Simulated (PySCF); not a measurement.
# Timings for C8H4S: B97-2 and PBE0

C8H4S (SMILES C#CC=CC(=C=S)C#C) has 13 atoms, and is taken here as neutral and with spin multiplicity 1. A run at the PBE0/def2-SVP level (150 basis functions) needed 8.7 s in PySCF, on 1 thread of an Arm Neoverse V2. Every run below took under a minute.

Neighbour distances: C–S 1.55 Å, C–C 1.20 to 1.45 Å, C–H 1.05 to 1.08 Å. NMR calculation, computed with PySCF 2.14.0 (with in-house routines). Settings: pcSseg-1 (180 functions); density fitting; continuum solvent, chloroform. B97-2 took 21 s on 1 thread of an Arm Neoverse V2. Result: mean C shielding 58.8 ppm, mean H shielding 26.60 ppm, HOMO–LUMO gap 3.15 eV.

The geometry is the same as above. Single point, computed with PySCF 2.14.0 (with in-house routines). Settings: def2-SVP (150 functions); density fitting; continuum solvent, chloroform. PBE0 took 8.7 s on 1 thread of an Arm Neoverse V2. Result: energy −704.37939 hartree, HOMO–LUMO gap 3.46 eV, dipole 0.13 D.

Each time is the wall time of a single run on a host shared with other jobs, which makes it rough. The results hold for the settings shown, and need not be converged.
